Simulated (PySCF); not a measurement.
Timings for C6H5P3: BHandHLYP and PBE0

C6H5P3 (SMILES C#Cc1pcpc(C)p1) has 14 atoms, and is taken here as neutral and with spin multiplicity 1. A TDDFT calculation at the PBE0/def2-SVPD level (232 basis functions) finished in 46 s in PySCF, on 1 thread of an Arm Neoverse V1.

Neighbour distances: C–P 1.73 to 1.75 Å, C–C 1.20 to 1.51 Å, C–H 1.05 to 1.09 Å. TDDFT calculations with polarisability, run with PySCF 2.14.0 (with in-house routines). Settings: density fitting. Each one ran with 1 thread of an Arm Neoverse V1.

Method     Basis                      Lowest singlet excitation (eV)  HOMO–LUMO gap (eV)  Wall time  Notes
BHandHLYP  6-311G** (216 functions)   3.68                            5.75                41 s       6 singlets and 5 triplets; Tamm–Dancoff; continuum solvent, acetone
PBE0       def2-SVPD (232 functions)  3.36                            4.18                46 s       6 singlets and 2 triplets

No cost ratio is given, since the runs differ in settings.

Each time is the wall time of a single run on a host shared with other jobs, which makes it rough. Results belong to these settings; their convergence is not shown here.
